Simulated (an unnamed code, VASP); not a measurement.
# LuBr3: results and run times by method

The system is a crystal of composition LuBr3. A relaxation of cell and atoms at the r²SCAN+rVV10 level (4 atoms, 6×6×6 k mesh) needed 17 s in the unnamed code, on 2 threads of an Intel Xeon 6975P-C (Granite Rapids).

Starting cell: 4 atoms, space group Fm-3m, edges of 5.080 Å, angles of 60°, 23.17 Å³ per atom. Relaxation of cell and atoms, run with the unnamed code. Settings: plane waves to 500 eV with PAW; a 6×6×6 k mesh; no spin polarisation. r²SCAN+rVV10 took 17 s on 2 threads of an Intel Xeon 6975P-C (Granite Rapids). Result: relaxed volume 23.86 Å³/atom, gap 2.10 eV.

The cell is the same as at the start above. Single point with fields on a grid, computed with VASP 6.6.1. Settings: plane waves to 600 eV with PAW (Br, Lu); a 4×4×4 k mesh; no spin polarisation; PBEsol. Result: gap 1.64 eV, pressure 0.1 GPa.

The r²SCAN+rVV10 run was launched with `dft run input.yaml --threads 2 --pin off --max-ram 2211MiB --backend cpu --events-out ev --progress --plain --runs-dir out`.

Each time is the wall time of a single run on a host shared with other jobs, which makes it rough. The unnamed code was a development build of December 2026, and later builds may differ in speed. Gaps are read on the k mesh, which can miss the band edges. The results hold for the settings shown, and need not be converged.
